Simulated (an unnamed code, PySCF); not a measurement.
# C6H5FSi at 3 levels of theory: results, times and hardware

C6H5FSi (SMILES C#CC1=CC(F)=C[SiH2]1) has 13 atoms, and is taken here as neutral and with spin multiplicity 1.

Neighbour distances include: Si–C 1.88 to 1.91 Å, C–F 1.35 Å, C–C 1.20 to 1.45 Å, Si–H 1.46 Å. Single points, run with the unnamed code. Each run used 2 threads of an Intel Xeon 6975P-C (Granite Rapids).

| Method | Basis | Energy (hartree) | HOMO–LUMO gap (eV) | Wall time | Notes |
| --- | --- | --- | --- | --- | --- |
| r²SCAN-D4 | def2-SVP (141 functions) | −620.33007 | 2.92 | 1.7 s | no search from other starts |
| HF | STO-3G (49 functions) | −610.85345 | – | 0.26 s |  |

No cost ratio is given, since the runs differ in settings.

Neighbour distances include: Si–C 1.88 to 1.91 Å, C–F 1.35 Å, C–C 1.20 to 1.45 Å, Si–H 1.46 Å. NMR calculation with field gradients, a triplet excitation and fields on a grid, computed with PySCF 2.14.0 (with in-house routines). Settings: pcSseg-1 (168 functions); density fitting; PBE0. Result: mean C shielding 60.1 ppm, mean H shielding 26.69 ppm, HOMO–LUMO gap 4.46 eV.

The r²SCAN-D4/def2-SVP run was launched with `dft run input.yaml --threads 2 --pin off --max-ram 5220MiB --events-out events.jsonl --progress --plain --runs-dir runs`.

Each time is the wall time of a single run on a shared host, where other jobs can slow it. The times of the unnamed code are those of a development build of December 2026. Unless noted, its times include a search for a lower state from other starts. Results belong to these settings; their convergence is not shown here.
